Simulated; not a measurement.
The cost of calculations on CH4InSi

CH4InSi (SMILES C[SiH+][In]) has 7 atoms, and is taken here with a charge of +1 and with spin multiplicity 1. A run at the PBE0/def2-TZVPD level (172 basis functions) needed 5.7 s, on 1 thread of an Intel Xeon Platinum 8259CL (Cascade Lake). Every run below took under ten seconds.

Neighbour distances: In–Si 3.00 Å, Si–C 1.92 Å, Si–H 1.49 Å, C–H 1.09 Å. Single points, computed with an electronic-structure code. Hardware for each run: 1 thread of an AMD EPYC (Zen 3).

Method     Basis                    Energy (hartree)  HOMO–LUMO gap (eV)  Wall time  Notes
r²SCAN-D4  def2-SVP (78 functions)  −519.75355        2.15                4.8 s      no search from other starts; core potential
HF         STO-3G (45 functions)    −6008.02440       –                   1.7 s

No ratio is drawn from the two times, since the runs differ in settings.

Another geometry was used too. Neighbour distances: In–Si 2.70 Å, Si–C 1.90 Å, Si–H 1.51 Å, C–H 1.10 Å. Single point, run with an electronic-structure code. Settings: def2-TZVPD (172 functions); core potential. PBE0 took 5.7 s on 1 thread of an Intel Xeon Platinum 8259CL (Cascade Lake). Result: energy −519.71913 hartree.

The PBE0/def2-TZVPD run was launched with:
    dft run input.yaml --threads 1 --pin off --max-ram 2610MiB --events-out events.jsonl --progress --plain --runs-dir runs

Times are wall-clock times, each measured once on a shared host, where other jobs can slow it. The times of the program are those of a development build of December 2026. Unless noted, its times include a search for a lower state from other starts. The results hold for the settings shown, and need not be converged.
